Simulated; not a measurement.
The cost of calculations on C2H6AlFO

C2H6AlFO has 11 atoms, and is taken here as neutral and with spin multiplicity 1. A run at the CCSD(T)/def2-TZVPP level (250 basis functions) needed 2.5 min, on 4 threads of an Arm Neoverse V1. Every run below took under five minutes.

Neighbour distances include: Al–F 1.95 Å, Al–O 1.70 Å, Al–C 1.95 Å, C–F 1.57 Å. Single points, computed with an electronic-structure code. Hardware for each run: 4 threads of an Arm Neoverse V1.

Method     Basis                       Energy (hartree)  Correlation energy (hartree)  HOMO–LUMO gap (eV)  Dipole (D)  Wall time  Notes
PBE-D4     def2-TZVPP (250 functions)  −497.06094        –                             5.22                3.15        2.5 s      also forces
r²SCAN-D4  def2-TZVPP (250 functions)  −497.32942        –                             5.92                3.25        4.7 s      also forces
B3LYP-D4   def2-TZVPP (250 functions)  −497.52272        –                             7.20                3.25        4.3 s      also forces
PBE0-D4    def2-TZVPP (250 functions)  −497.09378        –                             7.66                –           2.8 s
ωB97X-V    def2-TZVPP (250 functions)  −497.35915        –                             12.08               –           8.0 s
B2PLYP     def2-TZVPP (250 functions)  −497.18932        –                             –                   –           5.5 s      9 frozen orbitals
MP2        def2-QZVPP (478 functions)  −496.61851        −0.99052                      –                   –           21 s       9 frozen orbitals
CCSD(T)    def2-TZVPP (250 functions)  −496.59323        −0.98498                      –                   –           2.5 min    9 frozen orbitals

On like hardware and at like settings, r²SCAN-D4/def2-TZVPP took about 1.9 times as long as PBE-D4/def2-TZVPP, and B3LYP-D4/def2-TZVPP about 1.7 times. No ratio to PBE-D4/def2-TZVPP is drawn for the other higher levels, since the runs differ in settings.

The CCSD(T)/def2-TZVPP run was launched with:
    dft run in.yaml --threads 4 --pin off --events-out ev --progress --plain --max-ram 10444MiB

Times are wall-clock times, each measured once on a host shared with other jobs, which makes it rough. The times of the program are those of a development build of December 2026. Unless noted, its times include a search for a lower state from other starts. Results belong to these settings; their convergence is not shown here.
